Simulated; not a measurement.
# What HF and r²SCAN cost for CH5B3

CH5B3 has 9 atoms, and is taken here with a charge of +1 and with spin multiplicity 2. A run at the r²SCAN-D4/def2-SVP level (81 basis functions) finished in 5.7 s, on 1 thread of an Arm Neoverse N1.

Neighbour distances: B–C 1.51 to 1.59 Å, B–B 1.52 to 1.79 Å, C–H 1.09 Å, B–H 1.15 to 1.34 Å. Single points, computed with an electronic-structure code. Settings: unrestricted. Each run used 1 thread of an Arm Neoverse N1.

| Method | Basis | Energy (hartree) | Wall time | Notes |
| --- | --- | --- | --- | --- |
| r²SCAN-D4 | def2-SVP (81 functions) | −115.07255 | 5.7 s | no search from other starts |
| HF | STO-3G (25 functions) | −113.05702 | 0.26 s |  |

No ratio is drawn from the two times, since the runs differ in settings.

The r²SCAN-D4/def2-SVP run was launched with `dft run input.yaml --threads 1 --pin off --max-ram 2610MiB --events-out events.jsonl --progress --plain --runs-dir runs`.

Each time is the wall time of a single run on a shared host, where other jobs can slow it. The program was a development build of December 2026, and later builds may differ in speed. Unless noted, its times include a search for a lower state from other starts. Results belong to these settings; their convergence is not shown here.
